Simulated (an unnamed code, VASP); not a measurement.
# Timings for SnTe2: PBE, HSE06 and more

The system is a crystal of composition SnTe2. A run at the HSE06 level (6 atoms, 2×2×4 k mesh) needed 67 s in the unnamed code, on 4 threads of an Arm Neoverse N1.

Cell: 6 atoms, space group P4_2/mnm, edges of 6.959, 6.959 and 4.418 Å, angles of 90°, 35.65 Å³ per atom. Single points with forces and stress, computed with the unnamed code. Settings: no spin polarisation.
- PBE (plane waves to 420 eV with PAW; 4×4×4 mesh): 6.2 s on 4 threads of an Arm Neoverse N1; no gap, pressure 1.3 GPa, largest force 0.130 eV/Å
- r²SCAN (plane waves to 500 eV with PAW; 4×4×6 mesh; also bands on a path): 19 s on 2 threads of an AMD EPYC 7R13 (Zen 3); no gap, pressure 0.0 GPa, largest force 0.002 eV/Å
- HSE06 (plane waves to 420 eV with PAW; 2×2×4 mesh): 67 s on 4 threads of an Arm Neoverse N1; gap 0.34 eV, pressure −0.9 GPa, largest force 0.296 eV/Å
- HSE06 (plane waves to 420 eV with PAW; 2×2×4 mesh; also bands on a path and fields on a grid): 53 s on one NVIDIA H100 GPU and 2 threads of an AMD EPYC 7R13 (Zen 3); gap 0.34 eV, pressure −0.9 GPa, largest force 0.296 eV/Å

No ratio to PBE is drawn for r²SCAN, HSE06 (CPU) or HSE06 (GPU), since the runs differ in hardware or settings.

Starting cell: 6 atoms, space group P4_2/mnm, edges of 7.007, 7.007 and 4.475 Å, angles of 90°, 36.62 Å³ per atom. Relaxations of cell and atoms, computed with VASP 6.6.1. Settings: plane waves to 600 eV with PAW (Sn_d, Te); a 4×4×6 k mesh; no spin polarisation.
- PBEsol: relaxed volume 34.71 Å³/atom, no gap
- r²SCAN: relaxed volume 35.66 Å³/atom, no gap

The cell relaxes to 35.66 Å³ per atom with r²SCAN, against 34.71 with PBEsol.

The HSE06 (CPU) run was launched with `dft run input.yaml --threads 4 --pin off --max-ram 4608MiB --backend cpu --events-out ev --progress --plain --runs-dir out`.

Times are wall-clock times, each measured once on a shared host, where other jobs can slow it. Other jobs may have used the GPU too. The unnamed code was a development build of December 2026, and later builds may differ in speed. Gaps are read on the k mesh, which can miss the band edges. Results belong to these settings; their convergence is not shown here.
